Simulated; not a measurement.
# The cost of calculations on Cs2TiBr6

The system is a crystal of composition Cs2TiBr6. A run at the HSE06 level (9 atoms, 2×2×2 k mesh) needed 63 s, on 4 threads of an Arm Neoverse V1.

Cell: 9 atoms, space group Fm-3m, edges of 7.658 Å, angles of 60°, 35.28 Å³ per atom. Single points with forces, stress and bands on a path, computed with an electronic-structure code. Settings: no spin polarisation. Each run used 4 threads of an Arm Neoverse V1.

| Method | Basis | k mesh | Gap (eV) | Pressure (GPa) | Largest force (eV/Å) | Wall time | Notes |
| --- | --- | --- | --- | --- | --- | --- | --- |
| PBE | PAW, 420 eV | 4×4×4 | 1.58 | 0.8 | 0.066 | 9.0 s | also fields on a grid |
| r²SCAN | PAW, 500 eV | 4×4×4 | 1.85 | 0.0 | 0.001 | 7.5 s |  |
| HSE06 | PAW, 420 eV | 2×2×2 | 2.76 | 0.1 | 0.195 | 63 s | also fields on a grid |
| PBE0 | PAW, 420 eV | 2×2×2 | 3.50 | 0.1 | 0.200 | 66 s |  |

No ratio to PBE is drawn for r²SCAN, HSE06 or PBE0, since the runs differ in settings.

Starting cell: 9 atoms, space group Fm-3m, edges of 7.833 Å, angles of 60°, 37.76 Å³ per atom. Relaxations of cell and atoms, run with an electronic-structure code. Settings: a 4×4×4 k mesh; no spin polarisation. Hardware for each run: 4 threads of an Arm Neoverse V1.

| Method | Basis | Relaxed volume (Å³/atom) | Gap (eV) | Wall time | Notes |
| --- | --- | --- | --- | --- | --- |
| PBEsol | PAW, 420 eV | 33.41 | 1.53 | 14 s | also fields on a grid |
| r²SCAN | PAW, 500 eV | 35.28 | 1.85 | 26 s |  |

No ratio is drawn from the two times, since the runs differ in settings.

The HSE06 run was launched with `dft run input.yaml --threads 4 --pin off --max-ram 7372MiB --backend cpu --events-out ev --progress --plain --runs-dir out`.

Each time is the wall time of a single run on a host shared with other jobs, which makes it rough. The times of the program are those of a development build of December 2026. Gaps are read on the k mesh, which can miss the band edges. Results belong to these settings; their convergence is not shown here.
